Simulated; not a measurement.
# C2H3LiMgO: results and run times by method

C2H3LiMgO has 8 atoms, and is taken here as neutral and with spin multiplicity 1. A run at the r²SCAN-D4/def2-SVP level (84 basis functions) needed 1.7 s, on 2 threads of an Arm Neoverse V1.

Neighbour distances include: Mg–O 1.85 Å, Mg–C 2.31 to 2.35 Å, C–O 1.41 Å, C–C 1.33 Å. Single points, run with an electronic-structure code. Each run used 2 threads of an Arm Neoverse V1.

| Method | Basis | Energy (hartree) | Wall time | Notes |
| --- | --- | --- | --- | --- |
| r²SCAN-D4 | def2-SVP (84 functions) | −360.51604 | 1.7 s | no search from other starts |
| HF | STO-3G (32 functions) | −354.85208 | 0.12 s |  |

No ratio is drawn from the two times, since the runs differ in settings.

The r²SCAN-D4/def2-SVP run was launched with `dft run input.yaml --threads 2 --pin off --max-ram 4350MiB --events-out events.jsonl --progress --plain --runs-dir runs`.

Each time is the wall time of a single run on a host shared with other jobs, which makes it rough. The times of the program are those of a development build of December 2026. Unless noted, its times include a search for a lower state from other starts. Results belong to these settings; their convergence is not shown here.
